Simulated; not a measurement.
Hf4Si3O16: results and run times by method

The system is a supercell of composition Hf4Si3O16 with a charge of −4 per cell. A run at the HSE06 level (23 atoms, 1×1×1 shifted k mesh) needed 9.6 s, on one NVIDIA H100 GPU and 2 threads of an AMD EPYC 7R13 (Zen 3). Every run below took under ten seconds.

Cell: 23 atoms, edges of 6.647, 6.647 and 6.015 Å, angles of 90°, 11.55 Å³ per atom. Single points with forces, run with an electronic-structure code. Settings: no spin polarisation. Hardware for each run: one NVIDIA H100 GPU and 2 threads of an AMD EPYC 7R13 (Zen 3).

Method  Basis                         k mesh         Gap (eV)  Largest force (eV/Å)  Wall time
PBE     PAW (an earlier set), 420 eV  2×2×2 shifted  4.46      0.068                 2.4 s
r²SCAN  PAW (an earlier set), 500 eV  1×1×1 shifted  5.01      0.406                 1.9 s
HSE06   PAW (an earlier set), 420 eV  1×1×1 shifted  6.25      0.563                 9.6 s

No ratio to PBE is drawn for r²SCAN or HSE06, since the runs differ in settings.

Times are wall-clock times, each measured once on a host shared with other jobs, which makes it rough. Other jobs may have used the GPU too. The program was a development build of December 2026, and later builds may differ in speed. Gaps lie between the cell's highest filled and lowest empty level on the k mesh. The 1×1×1 mesh is coarse, and a denser one would cost more. Results belong to these settings; their convergence is not shown here.
